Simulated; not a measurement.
# How long does ωB97 take for BSi3H8F?

BSi3H8F has 13 atoms, and is taken here with a charge of +1 and with spin multiplicity 2. A run at the ωB97/aug-cc-pVDZ level (199 basis functions) needed 8.0 s, on 4 threads of an Intel Xeon Platinum 8559C (Emerald Rapids). Every run below took under ten seconds.

Neighbour distances include: Si–Si 2.34 to 2.36 Å, Si–F 1.61 Å, B–Si 1.99 Å, Si–H 1.49 Å. Single point, computed with an electronic-structure code. Settings: aug-cc-pVDZ (199 functions); restricted open-shell; no search from other starts. ωB97 took 8.0 s on 4 threads of an Intel Xeon Platinum 8559C (Emerald Rapids). Result: energy −997.58609 hartree.

Another geometry was used too. Neighbour distances include: Si–Si 2.19 to 2.36 Å, Si–F 1.67 Å, B–Si 1.96 Å, Si–H 1.43 to 1.65 Å. No bond of normal length joins BSi3H7F and H, which come within 1.87 Å. The geometry need not be a minimum. Single point with forces, computed with an electronic-structure code. Settings: def2-SVP (122 functions); unrestricted. revPBE took 5.5 s on 4 threads of an Intel Xeon Platinum 8559C (Emerald Rapids). Result: energy −996.96791 hartree.

The ωB97/aug-cc-pVDZ run was launched with `dft run in.yaml --threads 4 --pin off --events-out ev --progress --plain --max-ram 10444MiB`.

Each time is the wall time of a single run on a shared host, where other jobs can slow it. The times of the program are those of a development build of December 2026. Unless noted, its times include a search for a lower state from other starts. The results hold for the settings shown, and need not be converged.
